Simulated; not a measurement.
# How long does r²SCAN take for GdRh2Si2?

The system is a crystal of composition GdRh2Si2. A run at the r²SCAN level (5 atoms, 9×9×9 k mesh) finished in 84 s, on 2 threads of an Arm Neoverse V2. Every run below took under five minutes.

Cell: 5 atoms, space group I4/mmm, edges of 5.769 Å, angles of 138.9°, 138.9° and 59.6°, 16.46 Å³ per atom. Single points with forces and stress, run with an electronic-structure code. Settings: a 9×9×9 k mesh; spin-polarised. Hardware for each run: 2 threads of an Arm Neoverse V2.

| Method | Basis | Gap (eV) | Pressure (GPa) | Largest force (eV/Å) | Net moment (μB) | Wall time | Notes |
| --- | --- | --- | --- | --- | --- | --- | --- |
| PBE | PAW, 420 eV | none | 2.3 | 0.159 | 7.12 | 23 s |  |
| PBEsol | PAW, 420 eV | none | −3.2 | 0.054 | 7.12 | 29 s |  |
| r²SCAN | PAW, 500 eV | none | −0.3 | 0.066 | 7.24 | 84 s | also bands on a path and band characters |

No ratio to PBE is drawn for r²SCAN, since the runs differ in settings.

The r²SCAN run was launched with `dft run input.yaml --threads 2 --pin off --max-ram 5632MiB --backend cpu --events-out ev --progress --plain --runs-dir out`.

Times are wall-clock times, each measured once on a shared host, where other jobs can slow it. The program was a development build of December 2026, and later builds may differ in speed. With spin, its times can include a search for a lower state. Some runs may not have reached the lowest state. Results belong to these settings; their convergence is not shown here.
